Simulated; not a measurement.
# Si2O5 at 2 levels of theory: results, times and hardware

Si2O5 has 7 atoms, and is taken here with a charge of −2 and with spin multiplicity 1. A run at the B3LYP5/def2-TZVP level (229 basis functions) took 2.3 s, on 4 threads of an Arm Neoverse V2. Every run below took under ten seconds.

Neighbour distances: Si–O 1.58 to 1.66 Å. Single point with forces, run with an electronic-structure code. Settings: def2-TZVP (229 functions); no search from other starts. B3LYP5 took 2.3 s on 4 threads of an Arm Neoverse V2. Result: energy −955.30264 hartree.

Another geometry was used too. Neighbour distances: Si–O 1.66 to 1.74 Å. The geometry need not be a minimum. Single point, run with an electronic-structure code. Settings: STO-3G (43 functions); unrestricted; no search from other starts; density fitting. B97 took 1.3 s on 4 threads of an Intel Xeon Platinum 8488C (Sapphire Rapids). Result: energy −942.52664 hartree.

The B3LYP5/def2-TZVP run was launched with `dft run in.yaml --threads 4 --pin off --events-out ev --progress --plain --max-ram 4787MiB`.

Times are wall-clock times, each measured once on a shared host, where other jobs can slow it. The times of the program are those of a development build of December 2026. The results hold for the settings shown, and need not be converged.
